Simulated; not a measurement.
# C5H4N2O at 3 levels of theory: results, times and hardware

C5H4N2O (SMILES Cc1nc(C#N)co1) has 12 atoms, and is taken here as neutral and with spin multiplicity 1. A run at the CCSD(T)/def2-SVP level (132 basis functions) needed 16 s, on 4 threads of an Arm Neoverse V2. Every run below took under a minute.

Neighbour distances: C–O 1.35 to 1.37 Å, C–N 1.16 to 1.39 Å, C–C 1.37 to 1.48 Å, C–H 1.09 to 1.10 Å. Single points, computed with an electronic-structure code. Each one ran with 4 threads of an Arm Neoverse V2.

| Method | Basis | Energy (hartree) | Correlation energy (hartree) | Wall time | Notes |
| --- | --- | --- | --- | --- | --- |
| MP2 | def2-TZVPP (304 functions) | −376.94327 | −1.39684 | 5.7 s | 8 frozen orbitals |
| CCSD(T) | def2-SVP (132 functions) | −376.33659 | −1.22178 | 16 s | 8 frozen orbitals |

No cost ratio is given, since the runs differ in settings.

Another geometry was used too. Neighbour distances: C–O 1.34 to 1.35 Å, C–N 1.15 to 1.37 Å, C–C 1.37 to 1.48 Å, C–H 1.07 to 1.09 Å. Single point, run with an electronic-structure code. Settings: def2-SVP (132 functions); no search from other starts. r²SCAN-D4 took 1.3 s on 4 threads of an Arm Neoverse V2. Result: energy −377.14726 hartree.

The CCSD(T)/def2-SVP run was launched with `dft run input.yaml --threads 4 --pin off --max-ram 7830MiB --events-out events.jsonl --progress --plain --runs-dir runs`.

Times are wall-clock times, each measured once on a host shared with other jobs, which makes it rough. The program was a development build of December 2026, and later builds may differ in speed. Unless noted, its times include a search for a lower state from other starts. The results hold for the settings shown, and need not be converged.
